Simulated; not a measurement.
# How long does B3LYP take for C3H5O2?

C3H5O2 (SMILES CCC(=O)[O-]) has 10 atoms, and is taken here with a charge of −1 and with spin multiplicity 3, which need not be its ground state. A run at the B3LYP/6-31G* level (85 basis functions) needed 49 s, on 1 thread of an Arm Neoverse V2. Every run below took under a minute.

Neighbour distances: C–O 1.25 Å, C–C 1.52 to 1.56 Å, C–H 1.09 to 1.10 Å. Single points, run with an electronic-structure code. Settings: unrestricted. Each run used 1 thread of an Arm Neoverse V2.

| Method | Basis | Energy (hartree) | Wall time |
| --- | --- | --- | --- |
| HF | 3-21G (55 functions) | −264.59518 | 4.5 s |
| B3LYP | 6-31G* (85 functions) | −267.60972 | 49 s |

No ratio is drawn from the two times, since the runs differ in settings. The highest filled level lies above zero in at least one run, where the extra charge is then held only by the finite basis.

The B3LYP/6-31G* run was launched with `dft run job.yaml --threads 1 --pin off --max-ram 3480MiB --events-out events.jsonl --progress --plain --runs-dir runs`.

Times are wall-clock times, each measured once on a host shared with other jobs, which makes it rough. The times of the program are those of a development build of December 2026. Unless noted, its times include a search for a lower state from other starts. Results belong to these settings; their convergence is not shown here.
